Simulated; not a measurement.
# CH2BrF: results and run times by method

CH2BrF (SMILES FCBr) has 5 atoms, and is taken here as neutral and with spin multiplicity 3, which need not be its ground state. A run at the PBE0/def2-TZVPD level (152 basis functions) took 21 s, on 2 threads of an Intel Xeon at 2.5 GHz (Skylake/Cascade Lake). Every run below took under a minute.

Neighbour distances: C–Br 1.93 Å, C–F 1.35 Å, C–H 1.09 Å. Single point, computed with an electronic-structure code. Settings: def2-TZVPD (152 functions); unrestricted. PBE0 took 21 s on 2 threads of an Intel Xeon at 2.5 GHz (Skylake/Cascade Lake). Result: energy −2712.71037 hartree.

Another geometry was used too. Neighbour distances: C–Br 1.95 Å, C–F 1.34 Å, C–H 1.09 Å. Single point, computed with an electronic-structure code. Settings: def2-SVP (70 functions); unrestricted; no search from other starts. r²SCAN-D4 took 3.3 s on 2 threads of an Intel Xeon at 2.5 GHz (Skylake/Cascade Lake). Result: energy −2712.58408 hartree.

The PBE0/def2-TZVPD run was launched with `dft run input.yaml --threads 2 --pin off --max-ram 4350MiB --events-out events.jsonl --progress --plain --runs-dir runs`.

Times are wall-clock times, each measured once on a host shared with other jobs, which makes it rough. The times of the program are those of a development build of December 2026. Unless noted, its times include a search for a lower state from other starts. The results hold for the settings shown, and need not be converged.
